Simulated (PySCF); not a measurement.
Timings for C5H9BS: ωB97X-D and PBE0

C5H9BS (SMILES BC=CC=CSC) has 16 atoms, and is taken here as neutral and with spin multiplicity 1. A run at the PBE0/def2-SVP level (147 basis functions) finished in 9.1 s in PySCF, on 1 thread of an Intel Xeon 6975P-C (Granite Rapids). Every run below took under a minute.

Neighbour distances include: C–S 1.74 to 1.82 Å, C–C 1.34 to 1.43 Å, B–C 1.53 Å, C–H 1.08 to 1.09 Å. NMR calculation, run with PySCF 2.14.0 (with in-house routines). Settings: pcSseg-1 (171 functions); density fitting; continuum solvent, chloroform. ωB97X-D took 28 s on 1 thread of an Intel Xeon 6975P-C (Granite Rapids). Result: mean C shielding 62.5 ppm, mean H shielding 26.39 ppm, HOMO–LUMO gap 7.33 eV.

The geometry is the same as above. Single point, computed with PySCF 2.14.0 (with in-house routines). Settings: def2-SVP (147 functions); density fitting; continuum solvent, chloroform. PBE0 took 9.1 s on 1 thread of an Intel Xeon 6975P-C (Granite Rapids). Result: energy −618.23346 hartree, HOMO–LUMO gap 3.98 eV, dipole 5.91 D.

Times are wall-clock times, each measured once on a shared host, where other jobs can slow it. The results hold for the settings shown, and need not be converged.
